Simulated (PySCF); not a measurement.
# How long does PBE0 take for C5H6O2?

C5H6O2 (SMILES O=C1CCC(=O)C1) has 13 atoms, and is taken here as neutral and with spin multiplicity 1. A TDDFT calculation at the PBE0/def2-SVPD level (194 basis functions) finished in 37 s in PySCF, on 1 thread of an Intel Xeon Platinum 8375C (Ice Lake).

Neighbour distances: C–O 1.20 Å, C–C 1.51 to 1.52 Å, C–H 1.09 Å. TDDFT calculations with polarisability, run with PySCF 2.14.0 (with in-house routines). Settings: density fitting.
- OLYP (IGLO-II, 190 functions; 6 singlets and 2 triplets): 26 s on 1 thread of an Arm Neoverse V1; lowest singlet excitation 3.40 eV, HOMO–LUMO gap 3.32 eV
- PBE0 (def2-SVPD, 194 functions; 6 singlets and 2 triplets; also fields on a grid): 37 s on 1 thread of an Intel Xeon Platinum 8375C (Ice Lake); lowest singlet excitation 3.96 eV, HOMO–LUMO gap 5.85 eV
- ωB97X-D (def2-SVPD, 194 functions; 6 singlets and 5 triplets): 26 s on 1 thread of an Arm Neoverse V1; lowest singlet excitation 4.10 eV, HOMO–LUMO gap 9.61 eV

No ratio to OLYP/IGLO-II is drawn for PBE0/def2-SVPD or ωB97X-D/def2-SVPD, since the runs differ in hardware or settings.

Each time is the wall time of a single run on a host shared with other jobs, which makes it rough. Results belong to these settings; their convergence is not shown here.
